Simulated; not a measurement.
# What PBE and CCSDT(Q) cost for Al2Si

Al2Si has 3 atoms, and is taken here with a charge of +1 and with spin multiplicity 2. A run at the CCSDT(Q)/cc-pVTZ level (102 basis functions) finished in 20 s, on one NVIDIA H100 GPU and 2 threads of an AMD EPYC 7R13 (Zen 3). Every run below took under a minute.

Neighbour distances: Al–Si 2.53 Å. Single points, run with an electronic-structure code. Settings: cc-pVTZ (102 functions).

| Method | Energy (hartree) | Correlation energy (hartree) | Wall time | Hardware | Notes |
| --- | --- | --- | --- | --- | --- |
| PBE | −773.61676 | – | 11 s | 1 × NVIDIA H100 + 2 threads, AMD EPYC 7R13 (Zen 3) | unrestricted |
| r²SCAN | −773.94344 | – | 12 s | 1 × NVIDIA H100 + 2 threads, AMD EPYC 7R13 (Zen 3) | unrestricted |
| HF | −772.50706 | – | 16 s | 1 thread, AMD EPYC 7R13 (Zen 3) | unrestricted |
| B3LYP | −774.08825 | – | 12 s | 1 × NVIDIA H100 + 2 threads, AMD EPYC 7R13 (Zen 3) | unrestricted |
| PBE0 | −773.68231 | – | 4.7 s | 1 × NVIDIA H100 + 2 threads, AMD EPYC 7R13 (Zen 3) | unrestricted |
| ωB97M-V | −773.98047 | – | 13 s | 1 × NVIDIA H100 + 2 threads, AMD EPYC 7R13 (Zen 3) | unrestricted |
| B2PLYP | −773.67580 | – | 13 s | 1 × NVIDIA H100 + 2 threads, AMD EPYC 7R13 (Zen 3) | 15 frozen orbitals; unrestricted |
| RPA@PBE | −772.82943 | −0.35601 | 32 s | 1 × NVIDIA H100 + 2 threads, AMD EPYC 7R13 (Zen 3) | 15 frozen orbitals; unrestricted |
| CCSD(T) | −772.68130 | −0.21802 | 8.5 s | 1 × NVIDIA H100 + 2 threads, AMD EPYC 7R13 (Zen 3) | 15 frozen orbitals; restricted open-shell |
| CCSDT(Q) | −772.68478 | −0.22150 | 20 s | 1 × NVIDIA H100 + 2 threads, AMD EPYC 7R13 (Zen 3) | 15 frozen orbitals; restricted open-shell |

No ratio to PBE is drawn for the higher levels, because of different settings or searches for a lower state. ⟨S²⟩ of the unrestricted determinant reaches 1.96, against 0.75 for a pure spin state. CCSDT(Q) lies 3.48 millihartree below CCSD(T).

The CCSDT(Q) run was launched with `dft run in.yaml --threads 2 --pin off --events-out ev --progress --plain --max-ram 16896MiB --backend cuda --devices 0, --max-vram 18GiB`.

Times are wall-clock times, each measured once on a shared host, where other jobs can slow it. Other jobs may have used the GPU too. The program was a development build of December 2026, and later builds may differ in speed. Unless noted, its times include a search for a lower state from other starts. Results belong to these settings; their convergence is not shown here.
